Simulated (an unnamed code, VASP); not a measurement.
# TaW2 at 2 levels of theory: results, times and hardware

The system is a crystal of composition TaW2. A relaxation of cell and atoms at the r²SCAN level (3 atoms, 14×14×14 k mesh) needed 4.3 min in the unnamed code, on 1 thread of an Intel Xeon at 2.7 GHz.

Starting cell: 3 atoms, space group I4/mmm, edges of 3.214, 3.214 and 5.329 Å, angles of 107.5°, 107.5° and 90°, 16.60 Å³ per atom. Relaxation of cell and atoms, computed with the unnamed code. Settings: plane waves to 500 eV with PAW; a 14×14×14 k mesh; no spin polarisation. r²SCAN took 4.3 min on 1 thread of an Intel Xeon at 2.7 GHz. Result: relaxed volume 16.48 Å³/atom, no gap.

Another cell: 3 atoms, space group I4/mmm, edges of 5.361 Å, angles of 145.1°, 145.1° and 50.2°, 16.73 Å³ per atom. Single point with forces and stress, computed with VASP 6.6.1. Settings: plane waves to 500 eV with PAW (Ta_pv, W_sv); a 20×20×20 k mesh; no spin polarisation; PBE. Result: no gap, pressure 0.4 GPa, largest force 0.012 eV/Å.

The r²SCAN run was launched with `dft run input.yaml --threads 1 --pin off --max-ram 2560MiB --backend cpu --events-out ev --progress --plain --runs-dir out`.

Each time is the wall time of a single run on a shared host, where other jobs can slow it. The unnamed code was a development build of December 2026, and later builds may differ in speed. The results hold for the settings shown, and need not be converged.
